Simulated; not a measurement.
# How long does CCSD(T) take for Na5F4?

Na5F4 has 9 atoms, and is taken here as neutral and with spin multiplicity 2. A run at the CCSD(T)/def2-SVP level (131 basis functions) finished in 4.3 min, on 4 threads of an Arm Neoverse V2, building on an earlier run. Every run below took under five minutes.

Neighbour distances: Na–Na 3.02 to 3.96 Å, Na–F 2.07 to 2.23 Å. Single points, computed with an electronic-structure code. Settings: unrestricted. Each run used 4 threads of an Arm Neoverse V2.

| Method | Basis | Energy (hartree) | Correlation energy (hartree) | Dipole (D) | Wall time | Notes |
| --- | --- | --- | --- | --- | --- | --- |
| PBE-D4 | def2-TZVP (284 functions) | −1210.48597 | – | 0.08 | 13 s | no search from other starts; started from an earlier run; also forces |
| r²SCAN-D4 | def2-TZVP (284 functions) | −1211.13663 | – | – | 25 s | no search from other starts; started from an earlier run |
| HF | STO-3G (65 functions) | −1191.38794 | – | – | 0.50 s | no search from other starts |
| PBE0-D4 | def2-TZVP (284 functions) | −1210.54921 | – | – | 29 s | no search from other starts; started from an earlier run |
| r²SCAN0-D4 | def2-TZVP (284 functions) | −1211.04152 | – | – | 43 s | no search from other starts; started from an earlier run |
| r²SCANh-D4 | def2-TZVP (284 functions) | −1211.09793 | – | – | 40 s | no search from other starts; started from an earlier run |
| B2GP-PLYP | 6-31G* (146 functions) | −1210.04419 | – | – | 23 s | 9 frozen orbitals |
| MP2 | def2-TZVP (284 functions) | −1209.53334 | −1.92050 | – | 18 s | 9 frozen orbitals; no search from other starts; started from an earlier run |
| CCSD(T) | def2-SVP (131 functions) | −1207.68235 | −0.84218 | – | 4.3 min | 9 frozen orbitals; no search from other starts; started from an earlier run |

No ratio to PBE-D4/def2-TZVP is drawn for the higher levels, since the runs differ in settings.

The CCSD(T)/def2-SVP run was launched with `dft run in.yaml --threads 4 --pin off --events-out ev --progress --plain --max-ram 4787MiB`.

Times are wall-clock times, each measured once on a host shared with other jobs, which makes it rough. The times of the program are those of a development build of December 2026. Unless noted, its times include a search for a lower state from other starts. The results hold for the settings shown, and need not be converged.
